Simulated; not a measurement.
What r²SCAN50 and BHLYP cost for GaBSiNH5

GaBSiNH5 has 9 atoms, and is taken here with a charge of +1 and with spin multiplicity 2. A run at the BHLYP-D4/def2-SVPD level (142 basis functions) took 10 s, on 2 threads of an Arm Neoverse V1. Every run below took under a minute.

Neighbour distances include: Ga–B 2.24 Å, Si–N 1.75 Å, B–N 1.41 Å, Si–H 1.48 to 1.49 Å. Single points, run with an electronic-structure code. Each one ran with 2 threads of an Arm Neoverse V1.

Method       Basis                        Energy (hartree)  Wall time  Notes
BHLYP-D4     def2-SVPD (142 functions)    −2296.25412       10 s       unrestricted; also forces
r²SCAN50-D4  def2-mTZVPP (131 functions)  −2296.57120       14 s       restricted open-shell

No cost ratio is given, since the runs differ in settings.

The BHLYP-D4/def2-SVPD run was launched with:
    dft run in.yaml --threads 2 --pin off --events-out ev --progress --plain --max-ram 4352MiB

Times are wall-clock times, each measured once on a shared host, where other jobs can slow it. The program was a development build of December 2026, and later builds may differ in speed. Unless noted, its times include a search for a lower state from other starts. Results belong to these settings; their convergence is not shown here.
